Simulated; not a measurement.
How long does CCSD(T) take for C4H11NO?

C4H11NO (SMILES CCC(N)OC) has 17 atoms, and is taken here as neutral and with spin multiplicity 1. A run at the CCSD(T)/def2-SVP level (139 basis functions) needed 39 s, on 2 threads of an Arm Neoverse V2. Every run below took under a minute.

Neighbour distances include: C–O 1.40 to 1.44 Å, C–N 1.43 Å, C–C 1.53 to 1.54 Å, N–H 1.02 Å. Single points, computed with an electronic-structure code. Hardware for each run: 2 threads of an Arm Neoverse V2.

Method   Basis                       Energy (hartree)  Correlation energy (hartree)  Wall time  Notes
MP2      def2-TZVPP (340 functions)  −288.44540        −1.15726                      11 s       6 frozen orbitals
CCSD(T)  def2-SVP (139 functions)    −287.99257        −1.03080                      39 s       6 frozen orbitals

No cost ratio is given, since the runs differ in settings.

Another geometry was used too. Neighbour distances include: C–O 1.40 to 1.43 Å, C–N 1.43 Å, C–C 1.52 to 1.54 Å, N–H 1.01 Å. Single point, run with an electronic-structure code. Settings: def2-SVP (139 functions); no search from other starts. r²SCAN-D4 took 2.2 s on 2 threads of an Arm Neoverse V2. Result: energy −288.62629 hartree, HOMO–LUMO gap 7.23 eV.

The CCSD(T)/def2-SVP run was launched with:
    dft run input.yaml --threads 2 --pin off --max-ram 5220MiB --events-out events.jsonl --progress --plain --runs-dir runs

Each time is the wall time of a single run on a host shared with other jobs, which makes it rough. The times of the program are those of a development build of December 2026. Unless noted, its times include a search for a lower state from other starts. Results belong to these settings; their convergence is not shown here.
